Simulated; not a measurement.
# C2H7GaO2: results and run times by method

C2H7GaO2 has 12 atoms, and is taken here as neutral and with spin multiplicity 1. A geometry optimisation at the B3LYP-D4/def2-SVP level (123 basis functions) finished in 1.7 min, on 2 threads of an Arm Neoverse V1. Every run below took under five minutes.

Neighbour distances at the start include: Ga–O 2.25 Å, Ga–C 2.22 Å, C–O 1.40 to 1.41 Å, Ga–H 0.97 to 1.88 Å. Geometry optimisations, computed with an electronic-structure code. Settings: def2-SVP (123 functions).
- PBE-D4: 35 s on 4 threads of an Arm Neoverse V1; energy −2154.74212 hartree, dipole 1.01 D
- B3LYP-D4: 1.7 min on 2 threads of an Arm Neoverse V1; energy −2155.36296 hartree, dipole 1.12 D

No ratio is drawn from the two times, since the runs differ in hardware and settings.

The B3LYP-D4 run was launched with `dft run input.yaml --threads 2 --pin off --max-ram 3072MiB --backend cpu --events-out ev --progress --plain --runs-dir out`.

Each time is the wall time of a single run on a host shared with other jobs, which makes it rough. The program was a development build of December 2026, and later builds may differ in speed. Unless noted, its times include a search for a lower state from other starts. Results belong to these settings; their convergence is not shown here.
